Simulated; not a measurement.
# Si3H3F2: results and run times by method

Si3H3F2 (SMILES F[SiH]=[Si+][SiH2]F) has 8 atoms, and is taken here with a charge of +1 and with spin multiplicity 1. A run at the r²SCAN-D4/def2-SVP level (97 basis functions) finished in 6.6 s, on 1 thread of an AMD EPYC (Zen 3).

Neighbour distances: Si–Si 2.29 to 2.45 Å, Si–F 1.60 to 1.61 Å, Si–H 1.45 to 1.47 Å. Single points, computed with an electronic-structure code. Each run used 1 thread of an AMD EPYC (Zen 3).

| Method | Basis | Energy (hartree) | HOMO–LUMO gap (eV) | Wall time | Notes |
| --- | --- | --- | --- | --- | --- |
| r²SCAN-D4 | def2-SVP (97 functions) | −1069.08318 | 1.46 | 6.6 s | no search from other starts |
| HF | STO-3G (40 functions) | −1054.40767 | – | 0.84 s |  |

No ratio is drawn from the two times, since the runs differ in settings.

The r²SCAN-D4/def2-SVP run was launched with `dft run input.yaml --threads 1 --pin off --max-ram 2610MiB --events-out events.jsonl --progress --plain --runs-dir runs`.

Each time is the wall time of a single run on a shared host, where other jobs can slow it. The times of the program are those of a development build of December 2026. Unless noted, its times include a search for a lower state from other starts. The results hold for the settings shown, and need not be converged.
